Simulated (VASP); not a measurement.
# What PBE and r²SCAN cost for CuO

The system is a crystal of composition CuO. A relaxation of cell and atoms at the r²SCAN-D3(BJ) level (6 atoms, 7×7×7 k mesh) needed 16 min in VASP, with 1 MPI rank on an Intel Xeon 6975P-C (Granite Rapids).

Starting cell: 6 atoms, space group P4/mmm, edges of 4.161, 4.161 and 3.888 Å, angles of 90°, 11.22 Å³ per atom. Relaxations of cell and atoms, computed with VASP 6.6.1. Settings: plane waves to 600 eV with PAW (Cu, O); a 7×7×7 k mesh; no spin polarisation. Each run used 1 MPI rank on an Intel Xeon 6975P-C (Granite Rapids).

| Method | Relaxed volume (Å³/atom) | Gap (eV) | Wall time |
| --- | --- | --- | --- |
| LDA | 10.39 | none | 5.0 min |
| PBE-D3(BJ) | 11.05 | none | 3.2 min |
| r²SCAN-D3(BJ) | 10.74 | none | 16 min |

No ratio to PBE-D3(BJ) is drawn for r²SCAN-D3(BJ), because of possibly different numbers of steps. The cell relaxes to 10.74 Å³ per atom with r²SCAN-D3(BJ), against 11.05 with PBE-D3(BJ). The time of r²SCAN-D3(BJ) includes a first step with PBE, which took 41 s.

Each step of the r²SCAN-D3(BJ) run was launched with `mpirun -np 1 vasp_std > vasp.out`.

Times are wall-clock times, each measured once on a shared host, where other jobs can slow it. Results belong to these settings; their convergence is not shown here.
